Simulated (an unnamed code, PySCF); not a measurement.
C4H7F3O at 4 levels of theory: results, times and hardware

C4H7F3O (SMILES CC(C)(O)C(F)(F)F) has 15 atoms, and is taken here as neutral and with spin multiplicity 1. A run at the CCSD(T)/def2-SVP level (147 basis functions) finished in 57 s in the unnamed code, on 4 threads of an Arm Neoverse V1.

Neighbour distances include: C–F 1.35 to 1.36 Å, C–O 1.42 Å, C–C 1.53 to 1.55 Å, O–H 0.97 Å. Single points, computed with the unnamed code. Each run used 4 threads of an Arm Neoverse V1.

Method   Basis                       Energy (hartree)  Correlation energy (hartree)  Wall time  Notes
MP2      def2-TZVPP (346 functions)  −530.63077        −1.66636                      9.9 s      8 frozen orbitals
CCSD(T)  def2-SVP (147 functions)    −529.71137        −1.38431                      57 s       8 frozen orbitals

No ratio is drawn from the two times, since the runs differ in settings.

Another geometry was used too. Neighbour distances include: C–F 1.34 to 1.35 Å, C–O 1.40 Å, C–C 1.53 to 1.57 Å, O–H 0.96 Å. NMR calculation, run with PySCF 2.14.0 (with in-house routines). Settings: pcSseg-1 (171 functions); density fitting; PBE0. Result: mean C shielding 119.5 ppm, mean H shielding 30.31 ppm, HOMO–LUMO gap 9.65 eV.

Another geometry was used too. Neighbour distances include: C–F 1.34 to 1.35 Å, C–O 1.40 Å, C–C 1.53 to 1.55 Å, O–H 0.97 Å. Single point, computed with the unnamed code. Settings: def2-SVP (147 functions); no search from other starts. r²SCAN-D4 took 6.0 s on 2 threads of an Intel Xeon at 2.5 GHz (Skylake/Cascade Lake). Result: energy −530.75756 hartree, HOMO–LUMO gap 8.35 eV.

The CCSD(T)/def2-SVP run was launched with:
    dft run input.yaml --threads 4 --pin off --max-ram 7830MiB --events-out events.jsonl --progress --plain --runs-dir runs

Each time is the wall time of a single run on a shared host, where other jobs can slow it. The times of the unnamed code are those of a development build of December 2026. Unless noted, its times include a search for a lower state from other starts. Results belong to these settings; their convergence is not shown here.
